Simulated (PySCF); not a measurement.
# The cost of calculations on C3H8BN

C3H8BN (SMILES BNC1CC1) has 13 atoms, and is taken here as neutral and with spin multiplicity 1. An NMR calculation at the PBE0/pcSseg-1 level (125 basis functions) finished in 6.7 s in PySCF, on 1 thread of an Arm Neoverse V2. Every run below took under a minute.

Neighbour distances include: C–N 1.43 Å, B–N 1.39 Å, C–C 1.50 to 1.51 Å, N–H 1.01 Å. NMR calculations, run with PySCF 2.14.0 (with in-house routines). Settings: density fitting. Hardware for each run: 1 thread of an Arm Neoverse V2.
- PBE0 (pcSseg-1, 125 functions; continuum solvent, water): 6.7 s; mean C shielding 167.3 ppm, mean H shielding 28.84 ppm, HOMO–LUMO gap 7.27 eV
- ωB97X-D (pcSseg-2, 292 functions): 32 s; mean C shielding 165.9 ppm, mean H shielding 29.10 ppm, HOMO–LUMO gap 10.90 eV

No cost ratio is given, since the runs differ in settings.

Each time is the wall time of a single run on a host shared with other jobs, which makes it rough. Results belong to these settings; their convergence is not shown here.
